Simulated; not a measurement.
# What r²SCAN and CCSD(T) cost for GePSeF

GePSeF (SMILES [F][Ge]1=[P][Se]1) has 4 atoms, and is taken here as neutral and with spin multiplicity 3, which need not be its ground state. A run at the CCSD(T)/def2-TZVP level (164 basis functions) needed 6.0 min, on 2 threads of an Arm Neoverse V1. Every run below took under ten minutes.

Neighbour distances: Ge–Se 2.62 Å, P–Se 2.16 Å, Ge–P 2.55 Å, Ge–F 1.76 Å. Single point, run with an electronic-structure code. Settings: def2-TZVP (164 functions); unrestricted. CCSD(T) (24 frozen orbitals) took 6.0 min on 2 threads of an Arm Neoverse V1. Result: energy −4916.39250 hartree, correlation energy −0.90869 hartree.

Another geometry was used too. Neighbour distances: Ge–Se 2.62 Å, P–Se 2.12 Å, Ge–P 2.46 Å, Ge–F 1.84 Å. Single point, computed with an electronic-structure code. Settings: def2-SVP (96 functions); unrestricted; no search from other starts. r²SCAN-D4 took 4.2 s on 2 threads of an Arm Neoverse V1. Result: energy −4918.96422 hartree.

The CCSD(T)/def2-TZVP run was launched with `dft run input.yaml --threads 2 --pin off --max-ram 4350MiB --events-out events.jsonl --progress --plain --runs-dir runs`.

Each time is the wall time of a single run on a shared host, where other jobs can slow it. The times of the program are those of a development build of December 2026. Unless noted, its times include a search for a lower state from other starts. Results belong to these settings; their convergence is not shown here.
